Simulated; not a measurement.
The cost of calculations on C3HF3N2S

C3HF3N2S (SMILES FC(F)(F)c1ncns1) has 10 atoms, and is taken here as neutral and with spin multiplicity 3, which need not be its ground state. A run at the PBE0/def2-SVPD level (204 basis functions) took 7.8 s, on 4 threads of an Intel Xeon 6975P-C (Granite Rapids).

Neighbour distances include: N–S 1.67 Å, C–S 1.74 Å, C–F 1.34 to 1.36 Å, C–N 1.31 to 1.37 Å. Single point, run with an electronic-structure code. Settings: def2-SVPD (204 functions); unrestricted. PBE0 took 7.8 s on 4 threads of an Intel Xeon 6975P-C (Granite Rapids). Result: energy −920.84254 hartree.

Another geometry was used too. Neighbour distances include: N–S 1.62 Å, C–S 1.74 Å, C–F 1.33 to 1.34 Å, C–N 1.30 to 1.34 Å. Single point, run with an electronic-structure code. Settings: def2-SVP (135 functions); unrestricted; no search from other starts. r²SCAN-D4 took 1.6 s on 4 threads of an Intel Xeon 6975P-C (Granite Rapids). Result: energy −921.20266 hartree.

The PBE0/def2-SVPD run was launched with:
    dft run input.yaml --threads 4 --pin off --max-ram 7830MiB --events-out events.jsonl --progress --plain --runs-dir runs

Times are wall-clock times, each measured once on a host shared with other jobs, which makes it rough. The times of the program are those of a development build of December 2026. Unless noted, its times include a search for a lower state from other starts. Results belong to these settings; their convergence is not shown here.
